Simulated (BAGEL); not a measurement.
# What HF and B3LYP cost for C2H3F2O

C2H3F2O has 8 atoms, and is taken here with a charge of +1 and with spin multiplicity 1. A run at the B3LYP/6-31G* level (76 basis functions) needed 14 s in BAGEL, on 1 thread of an Arm Neoverse V2. Every run below took under a minute.

Neighbour distances: C–F 1.35 Å, C–O 1.30 Å, C–C 1.55 Å, C–H 1.10 to 1.12 Å. Single points, computed with BAGEL 1.2.2. Settings: 6-31G* (76 functions); density fitting with qzvpp-jkfit. Each one ran with 1 thread of an Arm Neoverse V2.
- HF: 2.8 s; energy −350.65919 hartree, HOMO–LUMO gap 10.74 eV
- B3LYP: 14 s; energy −352.37467 hartree, HOMO–LUMO gap 1.12 eV
- PBE0: 16 s; energy −352.01449 hartree, HOMO–LUMO gap 1.60 eV

No ratio to HF is drawn for B3LYP or PBE0, because of a very short run.

The B3LYP run was launched with `BAGEL_NUM_THREADS=1 BAGEL input.json > input.out`.

Times are wall-clock times, each measured once on a host shared with other jobs, which makes it rough. The results hold for the settings shown, and need not be converged.
